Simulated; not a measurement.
Timings for C5N2O5W: PBE, MP2 and more

C5N2O5W has 13 atoms, and is taken here as neutral and with spin multiplicity 3, which need not be its ground state. A run at the MP2/def2-SVP level (200 basis functions) took 13 s, on 4 threads of an Arm Neoverse V2, building on an earlier run. Every run below took under five minutes.

Neighbour distances: W–C 2.04 to 2.07 Å, N–N 1.11 Å, C–O 1.16 Å. No bond of normal length joins C5O5W and N2, which come within 3.35 Å. Single points, computed with an electronic-structure code. Settings: unrestricted; no search from other starts; core potential; started from an earlier run. Each run used 4 threads of an Arm Neoverse V2.

Method     Basis                      Energy (hartree)  Correlation energy (hartree)  Wall time  Notes
LDA        def2-TZVP (412 functions)  −738.28773        –                             7.5 s
PBE-D4     def2-TZVP (412 functions)  −742.99055        –                             15 s
r²SCAN-D4  def2-TZVP (412 functions)  −743.34486        –                             33 s
BHLYP-D4   def2-TZVP (412 functions)  −743.12380        –                             62 s
PBE0-D4    def2-TZVP (412 functions)  −742.87957        –                             45 s
MP2        def2-SVP (200 functions)   −740.67565        −2.20630                      13 s       12 frozen orbitals

No ratio to PBE-D4/def2-TZVP is drawn for the higher levels, because of different settings or a start from an earlier run.

The MP2/def2-SVP run was launched with:
    dft run in.yaml --threads 4 --pin off --events-out ev --progress --plain --max-ram 6963MiB

Each time is the wall time of a single run on a host shared with other jobs, which makes it rough. The times of the program are those of a development build of December 2026. The results hold for the settings shown, and need not be converged.
